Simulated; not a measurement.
# Timings for SiNO: r²SCAN, CCSD(T) and more

SiNO (SMILES N1=[Si]O1) has 3 atoms, and is taken here as neutral and with spin multiplicity 2. A run at the CCSD(T)/def2-TZVPP level (104 basis functions) took 53 s, on 1 thread of an AMD EPYC (Zen 3). Every run below took under a minute.

Neighbour distances: Si–O 1.73 Å, Si–N 1.76 Å, N–O 1.39 Å. Single points, computed with an electronic-structure code. Settings: unrestricted. Each one ran with 1 thread of an AMD EPYC (Zen 3).

| Method | Basis | Energy (hartree) | Correlation energy (hartree) | Dipole (D) | Wall time | Notes |
| --- | --- | --- | --- | --- | --- | --- |
| PBE0 | def2-TZVPD (120 functions) | −419.15942 | – | 2.76 | 12 s | also forces |
| CCSD(T) | def2-TZVPP (104 functions) | −418.74386 | −0.54268 | – | 53 s | 7 frozen orbitals |

No cost ratio is given, since the runs differ in settings. A busy host probably lengthened the run of CCSD(T)/def2-TZVPP.

Another geometry was used too. Neighbour distances: Si–O 1.72 Å, Si–N 1.73 Å, N–O 1.37 Å. Single point, computed with an electronic-structure code. Settings: def2-SVP (46 functions); unrestricted; no search from other starts. r²SCAN-D4 took 3.9 s on 1 thread of an AMD EPYC (Zen 3). Result: energy −419.06213 hartree.

The CCSD(T)/def2-TZVPP run was launched with `dft run input.yaml --threads 1 --pin off --max-ram 2610MiB --events-out events.jsonl --progress --plain --runs-dir runs`.

Each time is the wall time of a single run on a host shared with other jobs, which makes it rough. The program was a development build of December 2026, and later builds may differ in speed. Unless noted, its times include a search for a lower state from other starts. Results belong to these settings; their convergence is not shown here.
